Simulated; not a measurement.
# Timings for CH2BSi: PBE, CCSD(T) and more

CH2BSi has 5 atoms, and is taken here as neutral and with spin multiplicity 2. A run at the CCSD(T)/def2-TZVPP level (132 basis functions) took 9.5 s, on 2 threads of an Intel Xeon 6975P-C (Granite Rapids).

Neighbour distances include: Si–C 1.77 Å, B–Si 1.92 Å, B–C 1.45 Å, Si–H 1.49 Å. Single points, run with an electronic-structure code. Settings: def2-TZVPP (132 functions); unrestricted. Each run used 2 threads of an Intel Xeon 6975P-C (Granite Rapids).

| Method | Energy (hartree) | Correlation energy (hartree) | Wall time | Notes |
| --- | --- | --- | --- | --- |
| PBE-D4 | −353.28156 | – | 1.1 s |  |
| r²SCAN-D4 | −353.45298 | – | 2.1 s |  |
| B3LYP-D4 | −353.54591 | – | 1.2 s |  |
| PBE0-D4 | −353.31234 | – | 1.2 s |  |
| ωB97M-V | −353.46260 | – | 3.5 s |  |
| CCSD(T) | −352.90740 | −0.38962 | 9.5 s | 7 frozen orbitals |

No ratio to PBE-D4 is drawn for the higher levels, because of different settings or searches for a lower state.

The CCSD(T) run was launched with `dft run in.yaml --threads 2 --pin off --events-out ev --progress --plain --max-ram 4352MiB`.

Times are wall-clock times, each measured once on a shared host, where other jobs can slow it. The program was a development build of December 2026, and later builds may differ in speed. Unless noted, its times include a search for a lower state from other starts. The results hold for the settings shown, and need not be converged.
